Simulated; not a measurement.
C2HGaSi: results and run times by method

C2HGaSi has 5 atoms, and is taken here as neutral and with spin multiplicity 1. A run at the r²SCAN-D4/def2-SVP level (83 basis functions) needed 2.7 s, on 1 thread of an Arm Neoverse V1. Every run below took under ten seconds.

Neighbour distances include: Ga–Si 2.74 Å, Ga–C 2.19 Å, Si–C 1.82 Å, C–C 1.29 Å. Single points, run with an electronic-structure code. Each run used 1 thread of an Arm Neoverse V1.

Method     Basis                    Energy (hartree)  Wall time  Notes
r²SCAN-D4  def2-SVP (83 functions)  −2290.57116       2.7 s      no search from other starts
HF         STO-3G (38 functions)    −2261.67335       1.2 s

No cost ratio is given, since the runs differ in settings.

The r²SCAN-D4/def2-SVP run was launched with:
    dft run input.yaml --threads 1 --pin off --max-ram 2610MiB --events-out events.jsonl --progress --plain --runs-dir runs

Times are wall-clock times, each measured once on a host shared with other jobs, which makes it rough. The times of the program are those of a development build of December 2026. Unless noted, its times include a search for a lower state from other starts. Results belong to these settings; their convergence is not shown here.
